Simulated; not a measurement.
Ca2Si2: results and run times by method

Ca2Si2 has 4 atoms, and is taken here as neutral and with spin multiplicity 1. A run at the PBE0-D4/def2-TZVP level (146 basis functions) took 3.3 s, on 4 threads of an Arm Neoverse V1, building on an earlier run. Every run below took under ten seconds.

Neighbour distances: Ca–Si 2.74 Å, Si–Si 2.24 Å. Single points, computed with an electronic-structure code. Settings: def2-TZVP (146 functions); no search from other starts; started from an earlier run. Hardware for each run: 4 threads of an Arm Neoverse V1.

Method     Energy (hartree)  HOMO–LUMO gap (eV)  Wall time
PBE-D4     −1933.39360       0.02                2.0 s
r²SCAN-D4  −1933.98428       0.13                5.5 s
PBE0-D4    −1933.51790       0.98                3.3 s

No ratio to PBE-D4 is drawn for r²SCAN-D4 or PBE0-D4, because of a start from an earlier run.

The PBE0-D4 run was launched with:
    dft run in.yaml --threads 4 --pin off --events-out ev --progress --plain --max-ram 3916MiB

Times are wall-clock times, each measured once on a shared host, where other jobs can slow it. The times of the program are those of a development build of December 2026. Results belong to these settings; their convergence is not shown here.
